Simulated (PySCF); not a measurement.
# The cost of calculations on CH3F3S

CH3F3S (SMILES CF.FSF) has 8 atoms, and is taken here as neutral and with spin multiplicity 1. An NMR calculation at the PBE0/pcSseg-1 level (107 basis functions) finished in 17 s in PySCF, on 1 thread of an Intel Xeon at 2.7 GHz.

Neighbour distances: S–F 1.62 Å, C–F 1.38 Å, C–H 1.10 Å. No bond of normal length joins SF2 and CH3F, which come within 2.46 Å. TDDFT calculation with polarisability, run with PySCF 2.14.0 (with in-house routines). Settings: 3-21G (55 functions); density fitting; continuum solvent, methanol. LC-ωPBE (6 singlets and 2 triplets) took 11 s on 1 thread of an Intel Xeon at 2.7 GHz. Result: lowest singlet excitation 4.21 eV, HOMO–LUMO gap 11.61 eV.

The geometry is the same as above. NMR calculation with field gradients, run with PySCF 2.14.0 (with in-house routines). Settings: pcSseg-1 (107 functions); density fitting. PBE0 took 17 s on 1 thread of an Intel Xeon at 2.7 GHz. Result: mean C shielding 112.5 ppm, mean H shielding 27.02 ppm, HOMO–LUMO gap 5.74 eV.

Times are wall-clock times, each measured once on a host shared with other jobs, which makes it rough. Results belong to these settings; their convergence is not shown here.
